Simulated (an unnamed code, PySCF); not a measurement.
# What MP2 cost for C5H3F2N

C5H3F2N (SMILES Fc1cncc(F)c1) has 11 atoms, and is taken here as neutral and with spin multiplicity 1. A run at the MP2/def2-TZVPP level (290 basis functions) needed 15 s in the unnamed code, on 2 threads of an Arm Neoverse V1.

Neighbour distances: C–F 1.33 Å, C–N 1.33 Å, C–C 1.38 Å, C–H 1.08 to 1.09 Å. NMR calculations, computed with PySCF 2.14.0 (with in-house routines). Settings: pcSseg-2 (330 functions); density fitting. Hardware for each run: 1 thread of an Arm Neoverse V1.

| Method | Mean C shielding (ppm) | Mean H shielding (ppm) | HOMO–LUMO gap (eV) | Notes |
| --- | --- | --- | --- | --- |
| KT3 | 44.7 | 23.73 | 4.47 |  |
| B97-2 | 38.4 | 23.50 | 6.09 |  |
| PBE0 | 36.2 | 23.32 | 6.38 | also field gradients |
| ωB97X-D | 34.7 | 23.42 | 9.92 |  |

With matching settings and hardware, ωB97X-D took about as long as KT3. No ratio to KT3 is drawn for PBE0, since the runs differ in settings.

Another geometry was used too. Neighbour distances: C–F 1.33 Å, C–N 1.33 Å, C–C 1.39 to 1.40 Å, C–H 1.09 Å. Single points, run with the unnamed code. Each one ran with 2 threads of an Arm Neoverse V1.

| Method | Basis | Energy (hartree) | Correlation energy (hartree) | Wall time | Notes |
| --- | --- | --- | --- | --- | --- |
| MP2 | def2-TZVPP (290 functions) | −446.02621 | −1.45961 | 15 s | 8 frozen orbitals |
| CCSD(T) | def2-SVP (127 functions) | −445.27320 | −1.23194 | 49 s | 8 frozen orbitals |

No ratio is drawn from the two times, since the runs differ in settings.

Another geometry was used too. Neighbour distances: C–F 1.34 Å, C–N 1.32 Å, C–C 1.38 to 1.39 Å, C–H 1.08 Å. Single point, run with the unnamed code. Settings: def2-SVP (127 functions); no search from other starts. r²SCAN-D4 took 1.4 s on 2 threads of an Intel Xeon 6975P-C (Granite Rapids). Result: energy −446.19609 hartree, HOMO–LUMO gap 4.62 eV.

The MP2/def2-TZVPP run was launched with `dft run input.yaml --threads 2 --pin off --max-ram 4350MiB --events-out events.jsonl --progress --plain --runs-dir runs`.

Each time is the wall time of a single run on a shared host, where other jobs can slow it. The times of the unnamed code are those of a development build of December 2026. Unless noted, its times include a search for a lower state from other starts. The results hold for the settings shown, and need not be converged.
